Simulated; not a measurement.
# Y6Fe16O at 2 levels of theory: results, times and hardware

The system is a periodic cell of composition Y6Fe16O. A run at the r²SCAN level (23 atoms, 6×6×6 k mesh) needed 2.1 min, on 4 threads of an Intel Xeon 6975P-C (Granite Rapids).

Cell: 23 atoms, space group Im-3m, edges of 7.693 Å, angles of 109.5°, 15.24 Å³ per atom. Single points with forces, stress, populations and field gradients, computed with an electronic-structure code. Settings: a 6×6×6 k mesh; spin-polarised. Each run used 4 threads of an Intel Xeon 6975P-C (Granite Rapids).
- PBE (plane waves to 420 eV with PAW): 12 min; no gap, pressure −2.6 GPa, largest force 0.013 eV/Å, net moment 28.79 μB
- r²SCAN (plane waves to 500 eV with PAW): 2.1 min; no gap, pressure 3.1 GPa, net moment 35.33 μB

No ratio is drawn from the two times, since the runs differ in settings.

The r²SCAN run was launched with `dft run input.yaml --threads 4 --pin off --max-ram 8192MiB --backend cpu --events-out ev --progress --plain --runs-dir out`.

Times are wall-clock times, each measured once on a host shared with other jobs, which makes it rough. The program was a development build of December 2026, and later builds may differ in speed. With spin, its times can include a search for a lower state. Some runs may not have reached the lowest state. The results hold for the settings shown, and need not be converged.
